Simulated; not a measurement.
# CClOSi: results and run times by method

CClOSi (SMILES [O-]C#[Si]Cl) has 4 atoms, and is taken here with a charge of −1 and with spin multiplicity 1. A run at the CCSD(T)/def2-SVPD level (94 basis functions) took 13 s, on 1 thread of an Intel Xeon at 2.5 GHz (Skylake/Cascade Lake). Every run below took under a minute.

Neighbour distances: Si–Cl 2.30 Å, Si–C 1.80 Å, C–O 1.19 Å. Single points, computed with an electronic-structure code. Hardware for each run: 1 thread of an Intel Xeon at 2.5 GHz (Skylake/Cascade Lake).
- PBE0 (def2-TZVPD, 166 functions; also forces): 11 s; energy −862.73796 hartree, HOMO–LUMO gap 2.81 eV
- MP2 (def2-TZVPPD, 176 functions; 12 frozen orbitals): 32 s; energy −861.93234 hartree, correlation energy −0.68656 hartree
- CCSD(T) (def2-SVPD, 94 functions; 12 frozen orbitals): 13 s; energy −861.47662 hartree, correlation energy −0.61192 hartree

No ratio to PBE0/def2-TZVPD is drawn for MP2/def2-TZVPPD or CCSD(T)/def2-SVPD, since the runs differ in settings.

Another geometry was used too. Neighbour distances: Si–Cl 2.27 Å, Si–C 1.75 Å, C–O 1.22 Å. Single point, run with an electronic-structure code. Settings: def2-SVPD (94 functions); no search from other starts. r²SCAN-D4 took 2.4 s on 1 thread of an Intel Xeon at 2.5 GHz (Skylake/Cascade Lake). Result: energy −862.63449 hartree.

The CCSD(T)/def2-SVPD run was launched with `dft run input.yaml --threads 1 --pin off --max-ram 2610MiB --events-out events.jsonl --progress --plain --runs-dir runs`.

Times are wall-clock times, each measured once on a host shared with other jobs, which makes it rough. The times of the program are those of a development build of December 2026. Unless noted, its times include a search for a lower state from other starts. The results hold for the settings shown, and need not be converged.
